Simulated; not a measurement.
# C4H2BrFSe: results and run times by method

C4H2BrFSe (SMILES Fc1[se]ccc1Br) has 9 atoms, and is taken here as neutral and with spin multiplicity 1. A run at the CCSD(T)/def2-SVP level (144 basis functions) needed 2.0 min, on 2 threads of an Intel Xeon at 2.5 GHz (Skylake/Cascade Lake). Every run below took under five minutes.

Neighbour distances include: C–Br 1.87 Å, C–Se 1.86 to 1.87 Å, C–F 1.31 Å, C–C 1.36 to 1.43 Å. Single points, run with an electronic-structure code. Hardware for each run: 2 threads of an Intel Xeon at 2.5 GHz (Skylake/Cascade Lake).

| Method | Basis | Energy (hartree) | Correlation energy (hartree) | Wall time | Notes |
| --- | --- | --- | --- | --- | --- |
| MP2 | def2-TZVPP (279 functions) | −5225.80278 | −1.42225 | 43 s | 23 frozen orbitals |
| CCSD(T) | def2-SVP (144 functions) | −5224.69153 | −1.22360 | 2.0 min | 23 frozen orbitals |

No ratio is drawn from the two times, since the runs differ in settings.

Another geometry was used too. Neighbour distances include: C–Br 1.89 Å, C–Se 1.86 Å, C–F 1.33 Å, C–C 1.35 to 1.42 Å. Single point, computed with an electronic-structure code. Settings: def2-SVP (144 functions); no search from other starts. r²SCAN-D4 took 7.5 s on 2 threads of an Intel Xeon at 2.5 GHz (Skylake/Cascade Lake). Result: energy −5228.20778 hartree, HOMO–LUMO gap 4.37 eV.

The CCSD(T)/def2-SVP run was launched with `dft run input.yaml --threads 2 --pin off --max-ram 5220MiB --events-out events.jsonl --progress --plain --runs-dir runs`.

Each time is the wall time of a single run on a host shared with other jobs, which makes it rough. The program was a development build of December 2026, and later builds may differ in speed. Unless noted, its times include a search for a lower state from other starts. Results belong to these settings; their convergence is not shown here.
